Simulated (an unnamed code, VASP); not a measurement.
# SrZrS3 at 2 levels of theory: results, times and hardware

The system is a crystal of composition SrZrS3. A run at the HSE06 level (5 atoms, 4×4×4 k mesh) needed 44 min in VASP, with 1 MPI rank on an Intel Xeon Platinum 8488C (Sapphire Rapids).

Starting cell: 5 atoms, space group Pm-3m, edges of 4.657 Å, angles of 90°, 20.20 Å³ per atom. Relaxation of cell and atoms, computed with the unnamed code. Settings: plane waves to 500 eV with PAW; a 4×4×4 k mesh; no spin polarisation; r²SCAN. Result: relaxed volume 24.92 Å³/atom, gap 0.74 eV.

Another cell: 5 atoms, space group Pm-3m, edges of 5.196 Å, angles of 90°, 28.05 Å³ per atom. Single point, run with VASP 6.6.1. Settings: plane waves to 400 eV with PAW (S, Sr_sv, Zr_sv); a 4×4×4 k mesh; no spin polarisation. HSE06 took 44 min with 1 MPI rank on an Intel Xeon Platinum 8488C (Sapphire Rapids). Result: gap 1.32 eV, pressure −7.7 GPa.

The time of HSE06 includes a first step with PBE, which took 28 s.

Each step of the HSE06 run was launched with `mpirun -np 1 vasp_std > vasp.out`.

Each time is the wall time of a single run on a host shared with other jobs, which makes it rough. Gaps are read on the k mesh, which can miss the band edges. Results belong to these settings; their convergence is not shown here.
